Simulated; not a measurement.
# What PBE and HSE06 cost for ZnCl2

The system is a crystal of composition ZnCl2. A run at the HSE06 level (6 atoms, 2×2×4 k mesh) finished in 24 s, on 4 threads of an Arm Neoverse N1. Every run below took under a minute.

Cell: 6 atoms, space group P4_2/mnm, edges of 5.985, 5.985 and 3.551 Å, angles of 90°, 21.19 Å³ per atom. Single points with forces and stress, computed with an electronic-structure code. Settings: no spin polarisation.

| Method | Basis | k mesh | Gap (eV) | Pressure (GPa) | Largest force (eV/Å) | Wall time | Hardware | Notes |
| --- | --- | --- | --- | --- | --- | --- | --- | --- |
| PBE | PAW, 420 eV | 4×4×6 | 2.90 | 2.0 | 0.028 | 4.5 s | 4 threads, Arm Neoverse N1 | also fields on a grid |
| r²SCAN | PAW, 500 eV | 4×4×6 | 3.59 | 0.0 | 0.003 | 9.3 s | 2 threads, Arm Neoverse V1 |  |
| HSE06 | PAW, 420 eV | 2×2×4 | 4.44 | 1.0 | 0.018 | 24 s | 4 threads, Arm Neoverse N1 | also fields on a grid |

No ratio to PBE is drawn for r²SCAN or HSE06, since the runs differ in hardware or settings.

The HSE06 run was launched with `dft run input.yaml --threads 4 --pin off --max-ram 4608MiB --backend cpu --events-out ev --progress --plain --runs-dir out`.

Each time is the wall time of a single run on a shared host, where other jobs can slow it. The times of the program are those of a development build of December 2026. Gaps are read on the k mesh, which can miss the band edges. Results belong to these settings; their convergence is not shown here.
